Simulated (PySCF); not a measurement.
C7H12 at 2 levels of theory: results, times and hardware

C7H12 (SMILES C1CC2(C1)CCC2) has 19 atoms, and is taken here as neutral and with spin multiplicity 1. An NMR calculation at the PBE0/pcSseg-1 level (179 basis functions) took 20 s in PySCF, on 1 thread of an Arm Neoverse V2. Every run below took under a minute.

Neighbour distances: C–C 1.54 Å, C–H 1.09 Å. NMR calculations with field gradients, computed with PySCF 2.14.0 (with in-house routines). Settings: density fitting. Hardware for each run: 1 thread of an Arm Neoverse V2.

Method   Basis                     Mean C shielding (ppm)  Mean H shielding (ppm)  HOMO–LUMO gap (eV)  Wall time
HCTH407  6-31G (87 functions)      163.6                   30.91                   8.00                13 s
PBE0     pcSseg-1 (179 functions)  156.0                   29.74                   9.09                20 s

No cost ratio is given, since the runs differ in settings.

Times are wall-clock times, each measured once on a shared host, where other jobs can slow it. The results hold for the settings shown, and need not be converged.
